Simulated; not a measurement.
# Timings for CH8BNSSi: PBE, CCSD(T) and more

CH8BNSSi (SMILES N[SiH2]CBS) has 13 atoms, and is taken here as neutral and with spin multiplicity 1. A run at the CCSD(T)/def2-TZVPP level (289 basis functions) took 81 s, on 4 threads of an AMD EPYC 9R45 (Zen 5).

Neighbour distances include: Si–N 1.72 Å, B–S 1.79 Å, Si–C 1.89 Å, B–C 1.54 Å. Single points, computed with an electronic-structure code. Hardware for each run: 4 threads of an AMD EPYC 9R45 (Zen 5).

| Method | Basis | Energy (hartree) | Correlation energy (hartree) | HOMO–LUMO gap (eV) | Dipole (D) | Wall time | Notes |
| --- | --- | --- | --- | --- | --- | --- | --- |
| PBE-D4 | def2-TZVPP (289 functions) | −809.85758 | – | 4.25 | 1.36 | 1.4 s | also forces |
| r²SCAN-D4 | def2-TZVPP (289 functions) | −810.22034 | – | 4.85 | 1.36 | 2.3 s | also forces |
| PBE0-D4 | def2-TZVPP (289 functions) | −809.94063 | – | 6.54 | – | 1.7 s |  |
| ωB97M-V | def2-TZVPP (289 functions) | −810.23586 | – | 10.79 | 1.28 | 6.0 s | also forces |
| ωB97X-V | def2-TZVPP (289 functions) | −810.20638 | – | 11.12 | – | 4.0 s |  |
| B2PLYP | def2-TZVPP (289 functions) | −809.98506 | – | – | – | 3.1 s | 13 frozen orbitals |
| MP2 | def2-QZVPP (551 functions) | −809.14751 | −0.85528 | – | – | 13 s | 13 frozen orbitals |
| CCSD(T) | def2-TZVPP (289 functions) | −809.15994 | −0.89388 | – | – | 81 s | 13 frozen orbitals |

With matching settings and hardware, r²SCAN-D4/def2-TZVPP took about 1.6 times as long as PBE-D4/def2-TZVPP, and ωB97M-V/def2-TZVPP about 4.1 times. No ratio to PBE-D4/def2-TZVPP is drawn for the other higher levels, since the runs differ in settings.

The CCSD(T)/def2-TZVPP run was launched with `dft run in.yaml --threads 4 --pin off --events-out ev --progress --plain --max-ram 10444MiB`.

Each time is the wall time of a single run on a shared host, where other jobs can slow it. The program was a development build of December 2026, and later builds may differ in speed. Unless noted, its times include a search for a lower state from other starts. The results hold for the settings shown, and need not be converged.
